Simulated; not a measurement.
Timings for GeSiOF2: r²SCAN, CCSD(T) and more

GeSiOF2 has 5 atoms, and is taken here as neutral and with spin multiplicity 1. A run at the CCSD(T)/def2-SVP level (92 basis functions) finished in 10 s, on 1 thread of an Arm Neoverse V2. Every run below took under a minute.

Neighbour distances: Ge–F 1.76 Å, Ge–O 1.80 Å, Si–F 1.65 Å, Si–O 1.67 Å. Single points, computed with an electronic-structure code. Hardware for each run: 1 thread of an Arm Neoverse V2.

Method   Basis                       Energy (hartree)  Correlation energy (hartree)  HOMO–LUMO gap (eV)  Dipole (D)  Wall time  Notes
PBE0     def2-TZVPD (217 functions)  −2641.03988       –                             5.00                2.41        13 s       also forces
MP2      def2-TZVPP (183 functions)  −2639.38539       −1.05391                      –                   –           6.3 s      17 frozen orbitals
CCSD(T)  def2-SVP (92 functions)     −2638.46677       −0.86604                      –                   –           10 s       17 frozen orbitals

No ratio to PBE0/def2-TZVPD is drawn for MP2/def2-TZVPP or CCSD(T)/def2-SVP, since the runs differ in settings.

Another geometry was used too. Neighbour distances: Ge–F 1.84 Å, Ge–O 1.74 Å, Si–F 1.64 Å, Si–O 1.61 Å. Single point, computed with an electronic-structure code. Settings: def2-SVP (92 functions); no search from other starts. r²SCAN-D4 took 3.0 s on 1 thread of an Arm Neoverse V2. Result: energy −2640.81461 hartree, HOMO–LUMO gap 3.43 eV.

The CCSD(T)/def2-SVP run was launched with:
    dft run input.yaml --threads 1 --pin off --max-ram 2610MiB --events-out events.jsonl --progress --plain --runs-dir runs

Times are wall-clock times, each measured once on a host shared with other jobs, which makes it rough. The program was a development build of December 2026, and later builds may differ in speed. Unless noted, its times include a search for a lower state from other starts. Results belong to these settings; their convergence is not shown here.
